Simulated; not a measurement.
# Timings for SnSi2: PBE and r²SCAN

The system is a crystal of composition SnSi2. A relaxation of cell and atoms at the r²SCAN level (6 atoms, 8×8×8 k mesh) finished in 96 s, on 1 thread of an Arm Neoverse N1.

Starting cell: 6 atoms, space group Fd-3m, edges of 5.410 Å, angles of 60°, 18.66 Å³ per atom. Relaxations of cell and atoms, computed with an electronic-structure code. Settings: an 8×8×8 k mesh; no spin polarisation.
- PBE (plane waves to 420 eV with PAW): 40 s on 1 thread of an Intel Xeon Platinum 8259CL (Cascade Lake); relaxed volume 18.98 Å³/atom, no gap
- r²SCAN (plane waves to 500 eV with PAW): 96 s on 1 thread of an Arm Neoverse N1; relaxed volume 18.48 Å³/atom, no gap

No ratio is drawn from the two times, since the runs differ in hardware and settings. A busy host probably lengthened the run of r²SCAN.

The r²SCAN run was launched with `dft run input.yaml --threads 1 --pin off --max-ram 2560MiB --backend cpu --events-out ev --progress --plain --runs-dir out`.

Times are wall-clock times, each measured once on a host shared with other jobs, which makes it rough. The times of the program are those of a development build of December 2026. Results belong to these settings; their convergence is not shown here.
